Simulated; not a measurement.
Timings for CH6B3N3O2: r²SCAN, CCSD(T) and more

CH6B3N3O2 (SMILES O=CN1BNBNB1O) has 15 atoms, and is taken here as neutral and with spin multiplicity 1. A run at the CCSD(T)/def2-SVP level (156 basis functions) finished in 2.8 min, on 2 threads of an Intel Xeon at 2.5 GHz (Skylake/Cascade Lake). Every run below took under five minutes.

Neighbour distances include: C–O 1.22 Å, C–N 1.38 Å, B–O 1.35 Å, B–N 1.41 to 1.49 Å. Single points, run with an electronic-structure code. Each one ran with 2 threads of an Intel Xeon at 2.5 GHz (Skylake/Cascade Lake).

Method   Basis                       Energy (hartree)  Correlation energy (hartree)  Wall time  Notes
MP2      def2-TZVPP (363 functions)  −430.50569        −1.51067                      51 s       9 frozen orbitals
CCSD(T)  def2-SVP (156 functions)    −429.80962        −1.30664                      2.8 min    9 frozen orbitals

No ratio is drawn from the two times, since the runs differ in settings.

Another geometry was used too. Neighbour distances include: C–O 1.20 Å, C–N 1.38 Å, B–O 1.36 Å, B–N 1.41 to 1.45 Å. Single point, run with an electronic-structure code. Settings: def2-SVP (156 functions); no search from other starts. r²SCAN-D4 took 7.2 s on 2 threads of an Intel Xeon at 2.5 GHz (Skylake/Cascade Lake). Result: energy −430.72343 hartree, HOMO–LUMO gap 4.63 eV.

The CCSD(T)/def2-SVP run was launched with:
    dft run input.yaml --threads 2 --pin off --max-ram 5220MiB --events-out events.jsonl --progress --plain --runs-dir runs

Each time is the wall time of a single run on a shared host, where other jobs can slow it. The times of the program are those of a development build of December 2026. Unless noted, its times include a search for a lower state from other starts. The results hold for the settings shown, and need not be converged.
